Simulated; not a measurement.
# How long does r²SCAN take for GaAl3Bi4?

The system is a crystal of composition GaAl3Bi4. A run at the r²SCAN level (8 atoms, 6×6×6 k mesh) needed 51 s, on 2 threads of an Arm Neoverse V1. Every run below took under a minute.

Cell: 8 atoms, space group I-42m, edges of 7.797 Å, angles of 131.8°, 131.8° and 70.5°, 32.25 Å³ per atom. Single points with forces, stress and bands on a path, run with an electronic-structure code. Settings: a 6×6×6 k mesh; no spin polarisation. Each one ran with 2 threads of an Arm Neoverse V1.

| Method | Basis | Gap (eV) | Pressure (GPa) | Largest force (eV/Å) | Wall time |
| --- | --- | --- | --- | --- | --- |
| PBE | PAW, 420 eV | none | 1.4 | 0.046 | 27 s |
| r²SCAN | PAW, 500 eV | none | 0.0 | 0.002 | 51 s |

No cost ratio is given, since the runs differ in settings.

The r²SCAN run was launched with `dft run input.yaml --threads 2 --pin off --max-ram 3686MiB --backend cpu --events-out ev --progress --plain --runs-dir out`.

Each time is the wall time of a single run on a shared host, where other jobs can slow it. The program was a development build of December 2026, and later builds may differ in speed. The results hold for the settings shown, and need not be converged.
